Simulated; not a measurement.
# BSnH5O: results and run times by method

BSnH5O has 8 atoms, and is taken here as neutral and with spin multiplicity 1. A run at the CCSD(T)/def2-TZVPP level (182 basis functions) finished in 82 s, on 2 threads of an Arm Neoverse V2.

Neighbour distances include: Sn–O 1.96 Å, B–Sn 2.22 Å, Sn–H 1.73 Å, O–H 0.96 Å. Single points, run with an electronic-structure code. Settings: def2-TZVPP (182 functions); core potential. Each one ran with 2 threads of an Arm Neoverse V2.

| Method | Energy (hartree) | Correlation energy (hartree) | HOMO–LUMO gap (eV) | Wall time | Notes |
| --- | --- | --- | --- | --- | --- |
| PBE-D4 | −317.28169 | – | – | 2.1 s |  |
| r²SCAN-D4 | −317.43223 | – | – | 4.0 s |  |
| B3LYP-D4 | −317.50118 | – | – | 3.2 s |  |
| PBE0-D4 | −317.29450 | – | 5.08 | 2.8 s |  |
| ωB97M-V | −317.30506 | – | – | 10 s |  |
| CCSD(T) | −316.56105 | −0.74234 | – | 82 s | 6 frozen orbitals |

At the same numerical settings on the same kind of machine, r²SCAN-D4 took about 1.9 times as long as PBE-D4, ωB97M-V about 4.8 times and CCSD(T) about 39 times.

The CCSD(T) run was launched with `dft run in.yaml --threads 2 --pin off --events-out ev --progress --plain --max-ram 4352MiB`.

Times are wall-clock times, each measured once on a host shared with other jobs, which makes it rough. The program was a development build of December 2026, and later builds may differ in speed. Unless noted, its times include a search for a lower state from other starts. Results belong to these settings; their convergence is not shown here.
